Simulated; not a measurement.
# CZn: results and run times by method

CZn has 2 atoms, and is taken here as neutral and with spin multiplicity 1. A run at the CCSD(T)/def2-SVP level (45 basis functions) finished in 3.1 s, on 1 thread of an AMD EPYC 7R13 (Zen 3). Every run below took under a minute.

Neighbour distances: Zn–C 1.95 Å. Single points, run with an electronic-structure code. Settings: def2-SVP (45 functions). Each one ran with 1 thread of an AMD EPYC 7R13 (Zen 3).

| Method | Energy (hartree) | Correlation energy (hartree) | Dipole (D) | Wall time | Notes |
| --- | --- | --- | --- | --- | --- |
| PBE | −1816.64983 | – | – | 8.0 s | unrestricted |
| r²SCAN | −1816.93210 | – | 3.53 | 22 s | unrestricted; also forces |
| HF | −1815.19211 | – | – | 4.8 s | unrestricted |
| B3LYP | −1817.02295 | – | – | 7.0 s | unrestricted |
| PBE0 | −1816.67048 | – | 3.58 | 4.5 s | unrestricted; also forces |
| ωB97M-V | −1816.84211 | – | 3.52 | 17 s | unrestricted; also forces |
| PBE-QIDH | −1816.32710 | – | – | 14 s | 10 frozen orbitals; unrestricted |
| RPA@PBE | −1815.69215 | −0.55101 | – | 9.5 s | 10 frozen orbitals; unrestricted |
| CCSD(T) | −1815.53256 | −0.42171 | – | 3.1 s | 10 frozen orbitals; also forces |

No ratio to PBE is drawn for the higher levels, because of different settings or searches for a lower state. ⟨S²⟩ of the unrestricted determinant reaches 1.76, against 0.00 for a pure spin state.

The CCSD(T) run was launched with `dft run in.yaml --threads 1 --pin off --events-out ev --progress --plain --max-ram 4096MiB --backend cpu`.

Times are wall-clock times, each measured once on a host shared with other jobs, which makes it rough. The times of the program are those of a development build of December 2026. Unless noted, its times include a search for a lower state from other starts. The results hold for the settings shown, and need not be converged.
